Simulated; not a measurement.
# Ga16As15N: results and run times by method

The system is a periodic cell of composition Ga16As15N. A run at the HSE06 level (64 atoms, 1×1×1 shifted k mesh) finished in 61 s, on one NVIDIA GB300 GPU and 8 threads of an Arm Neoverse V2. Every run below took under five minutes.

Cell: 64 atoms, edges of 11.167 Å, angles of 90°, 21.76 Å³ per atom. Single point with forces, populations and analysis of states, run with an electronic-structure code. Settings: plane waves to 420 eV with PAW; a 1×1×1 shifted k mesh; no spin polarisation; symmetry off. HSE06 took 61 s on one NVIDIA GB300 GPU and 8 threads of an Arm Neoverse V2. Result: gap 1.78 eV, largest force 0.023 eV/Å.

At one k point in this cell, the results of HSE06 may be off.

Starting cell: 64 atoms, space group P1, edges of 11.181 Å, angles of 90°, 21.84 Å³ per atom. Relaxation of the atoms and part of the cell, computed with an electronic-structure code. Further output: populations. Settings: plane waves to 420 eV with PAW; a 1×1×1 shifted k mesh; no spin polarisation; symmetry off. PBEsol took 12 s on one NVIDIA GB300 GPU and 8 threads of an Arm Neoverse V2. Result: relaxed volume 21.76 Å³/atom, gap 0.96 eV.

The HSE06 run was launched with `dft run in.yaml --threads 8 --pin off --max-ram 118750MiB --runs-dir r --events-out ev --progress --plain --backend cuda --devices 0,`.

Each time is the wall time of a single run on a host shared with other jobs, which makes it rough. Other jobs may have used the GPU too. The times of the program are those of a development build of December 2026. Gaps are read on the k mesh, which can miss the band edges. The results hold for the settings shown, and need not be converged.
